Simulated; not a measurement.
# The cost of calculations on Si47AsO96

The system is a supercell of composition Si47AsO96. A run at the HSE06 level (144 atoms, 1×1×1 k mesh) finished in 17 min, on 8 threads of an Intel Xeon Platinum 8259CL (Cascade Lake), building on an earlier run.

Cell: 144 atoms, edges of 11.362, 14.372 and 14.189 Å, angles of 90°, 90° and 108.4°, 15.27 Å³ per atom. Single points with forces, computed with an electronic-structure code. Settings: spin-polarised; total moment held. Each run used 8 threads of an Intel Xeon Platinum 8259CL (Cascade Lake).

| Method | Basis | k mesh | Gap (eV) | Largest force (eV/Å) | Net moment (μB) | Wall time | Notes |
| --- | --- | --- | --- | --- | --- | --- | --- |
| PBE | PAW (an earlier set), 420 eV | 2×2×2 shifted | 0.87 | 0.030 | 1.00 | 6.1 min | started from an earlier run; also populations, field gradients and analysis of states |
| r²SCAN | PAW (an earlier set), 500 eV | 1×1×1 | 1.52 | 0.520 | 1.00 | 1.8 min |  |
| HSE06 | PAW (an earlier set), 420 eV | 1×1×1 | 2.44 | 0.735 | 1.00 | 17 min | started from an earlier run; also populations, field gradients and analysis of states |

No ratio to PBE is drawn for r²SCAN or HSE06, since the runs differ in settings.

The HSE06 run was launched with `dft run input.yaml --threads 8 --pin off --max-ram 19783MiB --backend cpu --events-out ev --progress --plain --runs-dir out`.

Each time is the wall time of a single run on a host shared with other jobs, which makes it rough. The times of the program are those of a development build of December 2026. With spin, its times can include a search for a lower state. Gaps lie between the cell's highest filled and lowest empty level on the k mesh. Results belong to these settings; their convergence is not shown here.
